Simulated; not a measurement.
# What r²SCAN and CCSD(T) cost for PNH3S

PNH3S (SMILES NP[S-]) has 6 atoms, and is taken here with a charge of −1 and with spin multiplicity 1. A run at the CCSD(T)/def2-SVPD level (95 basis functions) took 6.3 s, on 1 thread of an Arm Neoverse V1.

Neighbour distances: P–S 2.07 Å, P–N 1.79 Å, P–H 1.46 Å, N–H 1.02 Å. Single points, run with an electronic-structure code. Each run used 1 thread of an Arm Neoverse V1.

| Method | Basis | Energy (hartree) | Correlation energy (hartree) | HOMO–LUMO gap (eV) | Wall time | Notes |
| --- | --- | --- | --- | --- | --- | --- |
| PBE0 | def2-TZVPD (153 functions) | −795.88446 | – | 4.28 | 5.7 s | also forces |
| MP2 | def2-TZVPPD (187 functions) | −795.11873 | −0.56173 | – | 4.8 s | 11 frozen orbitals |
| CCSD(T) | def2-SVPD (95 functions) | −794.75673 | −0.51543 | – | 6.3 s | 11 frozen orbitals |

No ratio to PBE0/def2-TZVPD is drawn for MP2/def2-TZVPPD or CCSD(T)/def2-SVPD, since the runs differ in settings.

Another geometry was used too. Neighbour distances: P–S 1.99 Å, P–N 1.75 Å, P–H 1.43 Å, N–H 1.02 Å. Single point, run with an electronic-structure code. Settings: def2-SVPD (95 functions); no search from other starts. r²SCAN-D4 took 2.6 s on 1 thread of an Arm Neoverse V1. Result: energy −795.82304 hartree.

The CCSD(T)/def2-SVPD run was launched with `dft run input.yaml --threads 1 --pin off --max-ram 2610MiB --events-out events.jsonl --progress --plain --runs-dir runs`.

Times are wall-clock times, each measured once on a shared host, where other jobs can slow it. The times of the program are those of a development build of December 2026. Unless noted, its times include a search for a lower state from other starts. The results hold for the settings shown, and need not be converged.
